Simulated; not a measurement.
Timings for SnSi2NH3: HF and r²SCAN

SnSi2NH3 has 7 atoms, and is taken here as neutral and with spin multiplicity 1. A run at the r²SCAN-D4/def2-SVP level (91 basis functions) took 1.4 s, on 1 thread of an Intel Xeon 6975P-C (Granite Rapids). Every run below took under ten seconds.

Neighbour distances include: Sn–N 2.04 Å, Si–Si 2.28 Å, Si–N 1.75 to 1.79 Å, Sn–H 1.87 Å. Single points, run with an electronic-structure code. Each run used 1 thread of an Intel Xeon 6975P-C (Granite Rapids).

Method     Basis                    Energy (hartree)  HOMO–LUMO gap (eV)  Wall time  Notes
r²SCAN-D4  def2-SVP (91 functions)  −849.57063        1.73                1.4 s      no search from other starts; core potential
HF         STO-3G (53 functions)    −6589.90770       –                   0.52 s

No cost ratio is given, since the runs differ in settings.

The r²SCAN-D4/def2-SVP run was launched with:
    dft run input.yaml --threads 1 --pin off --max-ram 2610MiB --events-out events.jsonl --progress --plain --runs-dir runs

Times are wall-clock times, each measured once on a host shared with other jobs, which makes it rough. The program was a development build of December 2026, and later builds may differ in speed. Unless noted, its times include a search for a lower state from other starts. The results hold for the settings shown, and need not be converged.
